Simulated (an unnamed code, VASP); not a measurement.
# What PBE and r²SCAN cost for ZrTi

The system is a crystal of composition ZrTi. A run at the r²SCAN level (2 atoms, 9×9×5 k mesh) took 2.1 min in VASP, with 1 MPI rank on an AMD EPYC 7R13 (Zen 3).

Cell: 2 atoms, space group P-6m2, edges of 3.109, 3.109 and 4.920 Å, angles of 90°, 90° and 120°, 20.59 Å³ per atom. Single points with forces and stress, run with VASP 6.6.1. Settings: plane waves to 520 eV with PAW (Ti_sv, Zr_sv); no spin polarisation.
- PBE (18×18×10 mesh): 13 min with 1 MPI rank on an AMD EPYC 9R45 (Zen 5); no gap, pressure −0.6 GPa
- r²SCAN (9×9×5 mesh): 2.1 min with 1 MPI rank on an AMD EPYC 7R13 (Zen 3); no gap, pressure −0.1 GPa

No cost ratio is given, since the runs differ in hardware and settings. The time of r²SCAN includes a first step with PBE, which took 22 s.

Starting cell: 4 atoms, space group Pmmn, edges of 3.090, 4.897 and 5.352 Å, angles of 90°, 20.24 Å³ per atom. Relaxation of cell and atoms, run with the unnamed code. Settings: plane waves to 500 eV with PAW; a 14×10×8 k mesh; no spin polarisation; r²SCAN. Result: relaxed volume 20.46 Å³/atom, no gap.

Each step of the r²SCAN (VASP) run was launched with `mpirun -np 1 vasp_std > vasp.out`.

Each time is the wall time of a single run on a shared host, where other jobs can slow it. The unnamed code was a development build of December 2026. The results hold for the settings shown, and need not be converged.
